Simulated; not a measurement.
Ti3Si2 at 8 levels of theory: results, times and hardware

Ti3Si2 has 5 atoms, and is taken here as neutral and with spin multiplicity 1. A run at the RPA@PBE/def2-TZVP level (209 basis functions) took 56 s, on 4 threads of an Arm Neoverse V1, building on an earlier run. Every run below took under five minutes.

Neighbour distances: Ti–Ti 2.45 to 2.84 Å, Ti–Si 2.42 to 2.47 Å. Single points, computed with an electronic-structure code. Settings: no search from other starts. Hardware for each run: 4 threads of an Arm Neoverse V1.

Method     Basis                      Energy (hartree)  Correlation energy (hartree)  HOMO–LUMO gap (eV)  Dipole (D)  Wall time  Notes
PBE-D4     def2-TZVP (209 functions)  −3126.39282       –                             0.20                0.46        5.5 s      started from an earlier run; also forces
r²SCAN-D4  def2-TZVP (209 functions)  −3127.13911       –                             0.41                –           13 s       started from an earlier run
HF         pcseg-2 (236 functions)    −3122.73368       –                             –                   2.47        52 s       also forces
B3LYP-D4   6-31G (107 functions)      −3127.03745       –                             1.84                –           4.7 s
PBE0-D4    def2-TZVP (209 functions)  −3126.39448       –                             2.13                –           11 s       started from an earlier run
ωB97X-V    def2-TZVP (209 functions)  −3126.67614       –                             5.94                –           81 s       started from an earlier run
B2PLYP     def2-TZVP (209 functions)  −3126.58991       –                             –                   –           22 s       25 frozen orbitals; started from an earlier run
RPA@PBE    def2-TZVP (209 functions)  −3124.81038       −2.31612                      –                   –           56 s       25 frozen orbitals; started from an earlier run

No ratio to PBE-D4/def2-TZVP is drawn for the higher levels, since the runs differ in settings.

The RPA@PBE/def2-TZVP run was launched with:
    dft run in.yaml --threads 4 --pin off --events-out ev --progress --plain --max-ram 4787MiB

Times are wall-clock times, each measured once on a shared host, where other jobs can slow it. The program was a development build of December 2026, and later builds may differ in speed. Results belong to these settings; their convergence is not shown here.
